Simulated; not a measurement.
# CH3F2LiSi: results and run times by method

CH3F2LiSi has 8 atoms, and is taken here as neutral and with spin multiplicity 1. A run at the r²SCAN-D4/def2-SVP level (84 basis functions) finished in 1.8 s, on 2 threads of an Arm Neoverse V1.

Neighbour distances include: Si–F 1.68 Å, Si–C 1.90 Å, Li–Si 2.66 Å, Li–F 1.56 to 1.87 Å. Single points, computed with an electronic-structure code. Each run used 2 threads of an Arm Neoverse V1.

| Method | Basis | Energy (hartree) | Wall time | Notes |
| --- | --- | --- | --- | --- |
| r²SCAN-D4 | def2-SVP (84 functions) | −536.27591 | 1.8 s | no search from other starts |
| HF | STO-3G (32 functions) | −528.21638 | 0.26 s |  |

No cost ratio is given, since the runs differ in settings.

The r²SCAN-D4/def2-SVP run was launched with `dft run input.yaml --threads 2 --pin off --max-ram 4350MiB --events-out events.jsonl --progress --plain --runs-dir runs`.

Each time is the wall time of a single run on a shared host, where other jobs can slow it. The times of the program are those of a development build of December 2026. Unless noted, its times include a search for a lower state from other starts. Results belong to these settings; their convergence is not shown here.
